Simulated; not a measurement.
# Cd3In3O2: results and run times by method

The system is a crystal of composition Cd3In3O2. A run at the r²SCAN level (8 atoms, 12×12×2 k mesh) needed 22 s, on 1 thread of an Intel Xeon 6975P-C (Granite Rapids). Every run below took under five minutes.

Cell: 8 atoms, space group P-3m1, edges of 3.376, 3.376 and 16.412 Å, angles of 90°, 90° and 120°, 20.25 Å³ per atom. Single points with forces and stress, computed with an electronic-structure code. Settings: a 12×12×2 k mesh; no spin polarisation. Each run used 1 thread of an Intel Xeon 6975P-C (Granite Rapids).

| Method | Basis | Gap (eV) | Pressure (GPa) | Largest force (eV/Å) | Wall time | Notes |
| --- | --- | --- | --- | --- | --- | --- |
| PBE | PAW, 420 eV | none | 0.0 | 0.000 | 74 s | also bands on a path, DOS, Bader charges, populations and fields on a grid |
| r²SCAN | PAW, 500 eV | none | −2.9 | 0.157 | 22 s |  |

No ratio is drawn from the two times, since the runs differ in settings.

The r²SCAN run was launched with `dft run input.yaml --threads 1 --pin off --max-ram 2560MiB --backend cpu --events-out ev --progress --plain --runs-dir out`.

Times are wall-clock times, each measured once on a shared host, where other jobs can slow it. The program was a development build of December 2026, and later builds may differ in speed. The results hold for the settings shown, and need not be converged.
